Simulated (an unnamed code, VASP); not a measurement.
# How long does HSE06 take for Ti13Sn11O48?

The system is a periodic cell of composition Ti13Sn11O48. A run at the HSE06 level (72 atoms, 1×1×1 k mesh) took 22 min in VASP, on one NVIDIA H100 GPU and 1 MPI rank on an AMD EPYC 7R13 (Zen 3).

Cell: 72 atoms, space group P1, edges of 9.362, 9.368 and 9.220 Å, angles of 90°, 11.23 Å³ per atom. Single point with forces and stress, computed with VASP 6.6.1. Settings: plane waves to 520 eV with PAW (O, Sn_d, Ti_sv); a 1×1×1 k mesh; no spin polarisation. HSE06 (PRECFOCK = Fast) took 22 min on one NVIDIA H100 GPU and 1 MPI rank on an AMD EPYC 7R13 (Zen 3). Result: gap 3.69 eV, pressure −1.6 GPa, largest force 0.246 eV/Å.

The time of HSE06 includes a first step with PBE, which took 2.4 min.

Starting cell: 72 atoms, space group P1, edges of 9.339, 9.339 and 9.177 Å, angles of 90°, 11.12 Å³ per atom. Relaxation of the atoms and part of the cell, computed with the unnamed code. Further output: populations. Settings: plane waves to 420 eV with PAW; a 1×1×1 shifted k mesh; no spin polarisation; symmetry off; PBEsol. Result: relaxed volume 11.23 Å³/atom, gap 2.29 eV.

Each step of the HSE06 run was launched with `mpirun -np 1 vasp_gam > vasp.out`.

Times are wall-clock times, each measured once on a shared host, where other jobs can slow it. Other jobs may have used the GPU too. Gaps are read on the k mesh, which can miss the band edges. Results belong to these settings; their convergence is not shown here.
